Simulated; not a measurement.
# C3H4N2OS: results and run times by method

C3H4N2OS (SMILES OCc1ncns1) has 11 atoms, and is taken here as neutral and with spin multiplicity 1. A run at the CCSD(T)/def2-SVP level (122 basis functions) needed 18 s, on 2 threads of an Intel Xeon at 2.7 GHz. Every run below took under a minute.

Neighbour distances include: N–S 1.66 Å, C–S 1.72 Å, C–O 1.39 Å, C–N 1.31 to 1.36 Å. Single points, computed with an electronic-structure code. Each run used 2 threads of an Intel Xeon at 2.7 GHz.

| Method | Basis | Energy (hartree) | Correlation energy (hartree) | Wall time | Notes |
| --- | --- | --- | --- | --- | --- |
| MP2 | def2-TZVPP (284 functions) | −698.61672 | −1.28723 | 10 s | 11 frozen orbitals |
| CCSD(T) | def2-SVP (122 functions) | −697.94109 | −1.10975 | 18 s | 11 frozen orbitals |

No cost ratio is given, since the runs differ in settings.

Another geometry was used too. Neighbour distances include: N–S 1.63 Å, C–S 1.75 Å, C–O 1.40 Å, C–N 1.30 to 1.34 Å. Single point, computed with an electronic-structure code. Settings: def2-SVP (122 functions); no search from other starts. r²SCAN-D4 took 2.7 s on 2 threads of an Intel Xeon at 2.7 GHz. Result: energy −699.08592 hartree.

The CCSD(T)/def2-SVP run was launched with `dft run input.yaml --threads 2 --pin off --max-ram 4350MiB --events-out events.jsonl --progress --plain --runs-dir runs`.

Each time is the wall time of a single run on a host shared with other jobs, which makes it rough. The program was a development build of December 2026, and later builds may differ in speed. Unless noted, its times include a search for a lower state from other starts. The results hold for the settings shown, and need not be converged.
